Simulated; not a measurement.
# Timings for Ag3Cd: PBE and r²SCAN

The system is a crystal of composition Ag3Cd. A relaxation of cell and atoms at the r²SCAN level (4 atoms, 4×4×4 k mesh) took 26 s, on 1 thread of an AMD EPYC 7R43 (Zen 3). Every run below took under a minute.

Starting cell: 4 atoms, space group Fm-3m, edges of 4.776 Å, angles of 60°, 19.26 Å³ per atom. Relaxations of cell and atoms, run with an electronic-structure code. Settings: no spin polarisation.

| Method | Basis | k mesh | Relaxed volume (Å³/atom) | Gap (eV) | Wall time | Hardware |
| --- | --- | --- | --- | --- | --- | --- |
| PBE | PAW, 420 eV | 12×12×12 | 18.63 | none | 35 s | 1 thread, Intel Xeon 6975P-C (Granite Rapids) |
| r²SCAN | PAW, 500 eV | 4×4×4 | 18.12 | none | 26 s | 1 thread, AMD EPYC 7R43 (Zen 3) |

No cost ratio is given, since the runs differ in hardware and settings.

The r²SCAN run was launched with `dft run input.yaml --threads 1 --pin off --max-ram 2560MiB --backend cpu --events-out ev --progress --plain --runs-dir out`.

Times are wall-clock times, each measured once on a shared host, where other jobs can slow it. The program was a development build of December 2026, and later builds may differ in speed. The results hold for the settings shown, and need not be converged.
